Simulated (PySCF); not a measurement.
# The cost of calculations on C3H6LiSe

C3H6LiSe has 11 atoms, and is taken here with a charge of +1 and with spin multiplicity 1. An NMR calculation at the PBE0/pcSseg-1 level (134 basis functions) finished in 16 s in PySCF, on 1 thread of an Arm Neoverse N1.

Neighbour distances include: C–Se 1.90 to 1.95 Å, Li–Se 2.52 Å, C–C 1.34 Å, Li–C 2.30 to 2.39 Å. NMR calculation, run with PySCF 2.14.0 (with in-house routines). Settings: pcSseg-1 (134 functions); density fitting. PBE0 took 16 s on 1 thread of an Arm Neoverse N1. Result: mean C shielding 83.6 ppm, mean H shielding 26.54 ppm, HOMO–LUMO gap 5.77 eV.

The geometry is the same as above. Single point, run with PySCF 2.14.0 (with in-house routines). Settings: def2-TZVP (191 functions); density fitting. ωB97X-D3(BJ) took 17 s on 1 thread of an Arm Neoverse N1. Result: energy −2526.83994 hartree, HOMO–LUMO gap 9.73 eV.

Each time is the wall time of a single run on a host shared with other jobs, which makes it rough. Results belong to these settings; their convergence is not shown here.
